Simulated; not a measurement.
# Timings for C4H6F4O: r²SCAN, CCSD(T) and more

C4H6F4O (SMILES CC(F)OCC(F)(F)F) has 15 atoms, and is taken here as neutral and with spin multiplicity 1. A run at the CCSD(T)/def2-SVP level (156 basis functions) needed 92 s, on 4 threads of an Arm Neoverse V1.

Neighbour distances: C–F 1.35 to 1.40 Å, C–O 1.40 to 1.41 Å, C–C 1.51 to 1.53 Å, C–H 1.11 Å. Single points, computed with an electronic-structure code. Each run used 4 threads of an Arm Neoverse V1.

| Method | Basis | Energy (hartree) | Correlation energy (hartree) | Wall time | Notes |
| --- | --- | --- | --- | --- | --- |
| MP2 | def2-TZVPP (363 functions) | −629.75564 | −1.89367 | 12 s | 9 frozen orbitals |
| CCSD(T) | def2-SVP (156 functions) | −628.65048 | −1.55124 | 92 s | 9 frozen orbitals |

No ratio is drawn from the two times, since the runs differ in settings.

Another geometry was used too. Neighbour distances: C–F 1.34 to 1.39 Å, C–O 1.39 to 1.40 Å, C–C 1.51 to 1.53 Å, C–H 1.08 to 1.10 Å. Single point, run with an electronic-structure code. Settings: def2-SVP (156 functions); no search from other starts. r²SCAN-D4 took 2.2 s on 4 threads of an Arm Neoverse V1. Result: energy −629.86843 hartree.

The CCSD(T)/def2-SVP run was launched with `dft run input.yaml --threads 4 --pin off --max-ram 7830MiB --events-out events.jsonl --progress --plain --runs-dir runs`.

Times are wall-clock times, each measured once on a shared host, where other jobs can slow it. The times of the program are those of a development build of December 2026. Unless noted, its times include a search for a lower state from other starts. Results belong to these settings; their convergence is not shown here.
